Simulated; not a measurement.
The cost of calculations on BGeH5O

BGeH5O (SMILES O[BH][GeH3]) has 8 atoms, and is taken here as neutral and with spin multiplicity 1. A run at the CCSD(T)/def2-TZVPP level (180 basis functions) needed 32 s, on 2 threads of an Intel Xeon Platinum 8581C (Emerald Rapids). Every run below took under a minute.

Neighbour distances include: B–Ge 2.07 Å, B–O 1.35 Å, Ge–H 1.54 Å, O–H 0.96 Å. Single points, computed with an electronic-structure code. Each one ran with 2 threads of an Intel Xeon Platinum 8581C (Emerald Rapids).

Method     Basis                       Energy (hartree)  Correlation energy (hartree)  HOMO–LUMO gap (eV)  Dipole (D)  Wall time  Notes
BLYP-D4    def2-TZVPP (180 functions)  −2180.18095       –                             4.69                –           1.2 s
revPBE-D4  def2-TZVPP (180 functions)  −2179.96855       –                             4.70                –           1.2 s
B97M-V     def2-TZVPP (180 functions)  −2179.75170       –                             5.23                –           3.9 s
r²SCAN-D4  def2-TZVPP (180 functions)  −2180.08419       –                             5.21                2.31        2.3 s      also forces
BHLYP-D4   def2-TZVPP (180 functions)  −2180.08499       –                             9.01                –           1.7 s
HSE06-D4   def2-TZVPP (180 functions)  −2179.76457       –                             6.06                –           1.8 s
PBE0-D4    def2-TZVPP (180 functions)  −2179.77015       –                             6.84                –           1.5 s
PBE-QIDH   def2-TZVPP (180 functions)  −2179.42588       –                             –                   –           3.0 s      11 frozen orbitals
MP2        def2-QZVPP (353 functions)  −2178.84162       −0.89875                      –                   –           12 s       11 frozen orbitals
RPA@PBE    def2-TZVPP (180 functions)  −2178.84519       −0.99966                      –                   –           2.9 s      11 frozen orbitals
CCSD(T)    def2-TZVPP (180 functions)  −2178.55360       −0.65779                      –                   –           32 s       11 frozen orbitals

On like hardware and at like settings, PBE-QIDH/def2-TZVPP took about 2.4 times as long as BLYP-D4/def2-TZVPP, RPA@PBE/def2-TZVPP about 2.3 times and CCSD(T)/def2-TZVPP about 25 times. No ratio to BLYP-D4/def2-TZVPP is drawn for r²SCAN-D4/def2-TZVPP or MP2/def2-QZVPP, since the runs differ in settings.

The CCSD(T)/def2-TZVPP run was launched with:
    dft run in.yaml --threads 2 --pin off --events-out ev --progress --plain --max-ram 4352MiB

Each time is the wall time of a single run on a host shared with other jobs, which makes it rough. The times of the program are those of a development build of December 2026. Unless noted, its times include a search for a lower state from other starts. Results belong to these settings; their convergence is not shown here.
